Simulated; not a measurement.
# What r²SCAN and PBE0 cost for C2H2OZn

C2H2OZn (SMILES O=C=[CH][ZnH]) has 6 atoms, and is taken here as neutral and with spin multiplicity 3, which need not be its ground state. A run at the PBE0/def2-TZVPD level (183 basis functions) took 17 s, on 2 threads of an Intel Xeon at 2.5 GHz (Skylake/Cascade Lake). Every run below took under a minute.

Neighbour distances include: Zn–C 1.92 Å, C–O 1.17 Å, C–C 1.31 Å, Zn–H 1.54 Å. Single point, computed with an electronic-structure code. Settings: def2-TZVPD (183 functions); unrestricted. PBE0 took 17 s on 2 threads of an Intel Xeon at 2.5 GHz (Skylake/Cascade Lake). Result: energy −1931.49754 hartree.

Another geometry was used too. Neighbour distances include: Zn–C 1.96 Å, C–O 1.17 Å, C–C 1.28 Å, Zn–H 1.50 Å. Single point, run with an electronic-structure code. Settings: def2-SVP (83 functions); unrestricted; no search from other starts. r²SCAN-D4 took 5.1 s on 2 threads of an Intel Xeon at 2.5 GHz (Skylake/Cascade Lake). Result: energy −1931.38877 hartree.

The PBE0/def2-TZVPD run was launched with `dft run input.yaml --threads 2 --pin off --max-ram 4350MiB --events-out events.jsonl --progress --plain --runs-dir runs`.

Times are wall-clock times, each measured once on a host shared with other jobs, which makes it rough. The program was a development build of December 2026, and later builds may differ in speed. Unless noted, its times include a search for a lower state from other starts. The results hold for the settings shown, and need not be converged.
